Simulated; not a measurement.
# What PBE and CCSD(T) cost for C4H12Be2

C4H12Be2 has 18 atoms, and is taken here as neutral and with spin multiplicity 1. A run at the CCSD(T)/def2-SVP level (134 basis functions) finished in 6.0 s, on 4 threads of an AMD EPYC 9R45 (Zen 5), building on an earlier run.

Neighbour distances: Be–C 1.70 to 1.85 Å, Be–Be 2.01 Å, C–H 1.11 to 1.12 Å. Single points, run with an electronic-structure code. Settings: no search from other starts; started from an earlier run. Each one ran with 4 threads of an AMD EPYC 9R45 (Zen 5).

| Method | Basis | Energy (hartree) | Correlation energy (hartree) | HOMO–LUMO gap (eV) | Dipole (D) | Wall time | Notes |
| --- | --- | --- | --- | --- | --- | --- | --- |
| PBE-D4 | def2-TZVP (234 functions) | −188.93377 | – | 5.12 | 1.79 | 1.2 s | also forces |
| B97M-V | def2-TZVP (234 functions) | −189.27602 | – | 5.75 | – | 3.1 s |  |
| r²SCAN-D4 | def2-TZVP (234 functions) | −189.10829 | – | 5.79 | – | 2.2 s |  |
| BHLYP-D4 | def2-TZVP (234 functions) | −189.12283 | – | 9.23 | – | 1.2 s |  |
| PBE0-D4 | def2-TZVP (234 functions) | −188.98103 | – | 7.33 | – | 1.4 s |  |
| PBE-QIDH | def2-TZVP (234 functions) | −188.94638 | – | – | – | 2.1 s | 4 frozen orbitals |
| MP2 | def2-TZVP (234 functions) | −188.66742 | −0.86625 | – | – | 1.2 s | 4 frozen orbitals |
| CCSD(T) | def2-SVP (134 functions) | −188.36184 | −0.77448 | – | – | 6.0 s | 4 frozen orbitals |

No ratio to PBE-D4/def2-TZVP is drawn for the higher levels, since the runs differ in settings.

The CCSD(T)/def2-SVP run was launched with `dft run in.yaml --threads 4 --pin off --events-out ev --progress --plain --max-ram 4787MiB`.

Times are wall-clock times, each measured once on a host shared with other jobs, which makes it rough. The program was a development build of December 2026, and later builds may differ in speed. The results hold for the settings shown, and need not be converged.
